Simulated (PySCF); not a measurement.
# Timings for C4H11N3P2: PBE and PBE0

C4H11N3P2 (SMILES CN1C=CN(C)P1(=N)P) has 20 atoms, and is taken here as neutral and with spin multiplicity 1. An NMR calculation at the PBE0/pcSseg-1 level (222 basis functions) needed 60 s in PySCF, on 1 thread of an Arm Neoverse V1.

Neighbour distances include: P–P 2.21 Å, P–N 1.56 to 1.71 Å, C–N 1.40 to 1.44 Å, C–C 1.35 Å. NMR calculations, computed with PySCF 2.14.0 (with in-house routines). Settings: pcSseg-1 (222 functions); density fitting. Hardware for each run: 1 thread of an Arm Neoverse V1.
- PBE: 65 s; mean C shielding 107.2 ppm, mean H shielding 28.08 ppm, HOMO–LUMO gap 3.69 eV
- PBE0 (continuum solvent, chloroform; also field gradients): 60 s; mean C shielding 110.4 ppm, mean H shielding 28.05 ppm, HOMO–LUMO gap 5.56 eV

No ratio is drawn from the two times, since the runs differ in settings.

Each time is the wall time of a single run on a host shared with other jobs, which makes it rough. Results belong to these settings; their convergence is not shown here.
